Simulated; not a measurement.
# ScOs2 at 2 levels of theory: results, times and hardware

The system is a crystal of composition ScOs2. A relaxation of cell and atoms at the r²SCAN level (6 atoms, 10×10×10 k mesh) finished in 1.8 min, on 1 thread of a virtual AMD Turin (Zen 5).

Starting cell: 6 atoms, space group Fd-3m, edges of 5.215 Å, angles of 60°, 16.72 Å³ per atom. Relaxations of cell and atoms, run with an electronic-structure code. Settings: a 10×10×10 k mesh; no spin polarisation.
- PBE (plane waves to 420 eV with PAW): 46 s on 1 thread of an Intel Xeon 6975P-C (Granite Rapids); relaxed volume 16.83 Å³/atom, no gap
- r²SCAN (plane waves to 500 eV with PAW): 1.8 min on 1 thread of a virtual AMD Turin (Zen 5); relaxed volume 16.57 Å³/atom, no gap

No cost ratio is given, since the runs differ in hardware and settings.

The r²SCAN run was launched with `dft run input.yaml --threads 1 --pin off --max-ram 3072MiB --backend cpu --events-out ev --progress --plain --runs-dir out`.

Each time is the wall time of a single run on a host shared with other jobs, which makes it rough. The times of the program are those of a development build of December 2026. Results belong to these settings; their convergence is not shown here.
